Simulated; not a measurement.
# The cost of calculations on Al2Si4P2H12Cl4

Al2Si4P2H12Cl4 has 24 atoms, and is taken here with a charge of +1 and with spin multiplicity 2. A run at the PBE0-D4/def2-SVP level (276 basis functions) took 34 s, on 4 threads of an Arm Neoverse V2. Every run below took under a minute.

Neighbour distances: Al–Cl 2.13 to 2.14 Å, Si–P 2.26 Å, Al–P 2.41 Å, Si–H 1.50 Å. Single points, computed with an electronic-structure code. Settings: def2-SVP (276 functions); unrestricted; no search from other starts. Each one ran with 4 threads of an Arm Neoverse V2.
- PBE-D4 (started from an earlier run): 17 s; energy −4170.41881 hartree
- PBE0-D4: 34 s; energy −4170.79880 hartree

No cost ratio is given, since the runs differ in settings.

The PBE0-D4 run was launched with `dft run in.yaml --threads 4 --pin off --events-out ev --progress --plain --max-ram 6963MiB`.

Each time is the wall time of a single run on a host shared with other jobs, which makes it rough. The program was a development build of December 2026, and later builds may differ in speed. Results belong to these settings; their convergence is not shown here.
